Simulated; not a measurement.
# AlAsH at 12 levels of theory: results, times and hardware

AlAsH has 3 atoms, and is taken here with a charge of +1 and with spin multiplicity 5, which need not be its ground state. A run at the CCSDTQ/cc-pVDZ level (50 basis functions) needed 43 s, on one NVIDIA H100 GPU and 2 threads of an AMD EPYC 7R13 (Zen 3). Every run below took under a minute.

Neighbour distances: Al–As 2.51 Å, As–H 1.54 Å. Single points, computed with an electronic-structure code. Settings: unrestricted.

| Method | Basis | Energy (hartree) | Correlation energy (hartree) | Wall time | Hardware | Notes |
| --- | --- | --- | --- | --- | --- | --- |
| PBE | cc-pVDZ (50 functions) | −2477.93227 | – | 2.7 s | 1 thread, AMD EPYC 7R13 (Zen 3) |  |
| B97M-V | cc-pVDZ (50 functions) | −2477.92672 | – | 10 s | 1 thread, AMD EPYC 7R13 (Zen 3) |  |
| r²SCAN | cc-pVDZ (50 functions) | −2478.37379 | – | 6.5 s | 1 thread, AMD EPYC 7R13 (Zen 3) | also forces |
| HF | cc-pVDZ (50 functions) | −2476.29509 | – | 1.6 s | 1 thread, AMD EPYC 7R13 (Zen 3) |  |
| B3LYP | cc-pVDZ (50 functions) | −2478.46205 | – | 2.0 s | 1 thread, AMD EPYC 7R13 (Zen 3) |  |
| PBE0 | cc-pVDZ (50 functions) | −2478.02418 | – | 2.5 s | 1 thread, AMD EPYC 7R13 (Zen 3) | also forces |
| ωB97M-V | cc-pVDZ (50 functions) | −2478.25617 | – | 14 s | 1 thread, AMD EPYC 7R13 (Zen 3) | also forces |
| B2PLYP | cc-pVDZ (50 functions) | −2477.86706 | – | 3.2 s | 1 thread, AMD EPYC 7R13 (Zen 3) | 19 frozen orbitals |
| RPA@PBE | cc-pVDZ (50 functions) | −2476.47875 | −0.21143 | 4.7 s | 1 thread, AMD EPYC 7R13 (Zen 3) | 19 frozen orbitals |
| CCSD(T) | cc-pVDZ (50 functions) | −2476.40777 | −0.11268 | 7.5 s | 1 thread, AMD EPYC 7R13 (Zen 3) | 19 frozen orbitals; also forces |
| CCSD(T) | cc-pVTZ (91 functions) | −2476.51590 | −0.13938 | 29 s | 1 thread, AMD EPYC 7R13 (Zen 3) | 19 frozen orbitals; also forces |
| CCSDT(Q) | cc-pVDZ (50 functions) | −2476.40889 | −0.11380 | 13 s | 1 thread, AMD EPYC 7R13 (Zen 3) | 19 frozen orbitals |
| CCSDTQ | cc-pVDZ (50 functions) | −2476.40892 | −0.11382 | 43 s | 1 × NVIDIA H100 + 2 threads, AMD EPYC 7R13 (Zen 3) | 19 frozen orbitals |

No ratio to PBE/cc-pVDZ is drawn for the higher levels, because of different hardware or settings or searches for a lower state. CCSDTQ/cc-pVDZ lies 1.15 millihartree below CCSD(T)/cc-pVDZ.

The CCSDTQ/cc-pVDZ run was launched with `dft run in.yaml --threads 2 --pin off --events-out ev --progress --plain --max-ram 24576MiB --backend cuda --devices 0, --max-vram 18GiB`.

Each time is the wall time of a single run on a shared host, where other jobs can slow it. Other jobs may have used the GPU too. The program was a development build of December 2026, and later builds may differ in speed. Unless noted, its times include a search for a lower state from other starts. Results belong to these settings; their convergence is not shown here.
